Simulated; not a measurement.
# How long does PBE0 take for Te2Se?

Te2Se has 3 atoms, and is taken here with a charge of −1 and with spin multiplicity 2. A run at the PBE0-D4/def2-TZVPD level (175 basis functions) finished in 7.5 s, on 4 threads of an Arm Neoverse V2, building on an earlier run.

Neighbour distances: Te–Te 2.73 Å, Te–Se 2.56 Å. Single points, run with an electronic-structure code. Settings: def2-TZVPD (175 functions); unrestricted; no search from other starts; core potential; started from an earlier run. Each one ran with 4 threads of an Arm Neoverse V2.

| Method | Energy (hartree) | Wall time |
| --- | --- | --- |
| PBE-D4 | −2937.34258 | 3.9 s |
| r²SCAN-D4 | −2937.90364 | 7.5 s |
| PBE0-D4 | −2937.44904 | 7.5 s |

No ratio to PBE-D4 is drawn for r²SCAN-D4 or PBE0-D4, because of a start from an earlier run. The highest filled level lies above zero in at least one run, where the extra charge is then held only by the finite basis.

The PBE0-D4 run was launched with `dft run in.yaml --threads 4 --pin off --events-out ev --progress --plain --max-ram 3916MiB`.

Times are wall-clock times, each measured once on a host shared with other jobs, which makes it rough. The times of the program are those of a development build of December 2026. Results belong to these settings; their convergence is not shown here.
